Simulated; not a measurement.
# Timings for As5: PBE, RPA@PBE and more

As5 has 5 atoms, and is taken here with a charge of −1 and with spin multiplicity 1. A run at the RPA@PBE/def2-TZVPD level (270 basis functions) took 14 s, on 4 threads of an Arm Neoverse V2, building on an earlier run. Every run below took under a minute.

Neighbour distances: As–As 2.26 to 2.62 Å. Single points, computed with an electronic-structure code. Settings: no search from other starts. Hardware for each run: 4 threads of an Arm Neoverse V2.

| Method | Basis | Energy (hartree) | Correlation energy (hartree) | HOMO–LUMO gap (eV) | Wall time | Notes |
| --- | --- | --- | --- | --- | --- | --- |
| PBE-D4 | def2-TZVPD (270 functions) | −11177.91293 | – | 0.89 | 6.5 s | started from an earlier run |
| revPBE-D4 | def2-TZVPD (270 functions) | −11178.70215 | – | 0.89 | 6.5 s | started from an earlier run |
| B97M-V | def2-TZVPD (270 functions) | −11177.46657 | – | 1.08 | 23 s | started from an earlier run |
| r²SCAN-D4 | def2-TZVPD (270 functions) | −11179.51747 | – | 0.99 | 16 s | started from an earlier run; also forces |
| HF | STO-3G (90 functions) | −11046.40632 | – | 6.92 | 1.1 s |  |
| PBE0-D4 | def2-TZVPD (270 functions) | −11178.21022 | – | 2.23 | 22 s | started from an earlier run |
| MP2 | def2-TZVPD (270 functions) | −11172.44643 | −1.33690 | – | 21 s | 45 frozen orbitals; started from an earlier run |
| RPA@PBE | def2-TZVPD (270 functions) | −11172.92502 | −1.92304 | – | 14 s | 45 frozen orbitals; started from an earlier run |

No ratio to PBE-D4/def2-TZVPD is drawn for the higher levels, because of different settings or a start from an earlier run. The highest filled level lies above zero in at least one run, where the extra charge is then held only by the finite basis.

The RPA@PBE/def2-TZVPD run was launched with `dft run in.yaml --threads 4 --pin off --events-out ev --progress --plain --max-ram 4787MiB`.

Each time is the wall time of a single run on a host shared with other jobs, which makes it rough. The times of the program are those of a development build of December 2026. Results belong to these settings; their convergence is not shown here.
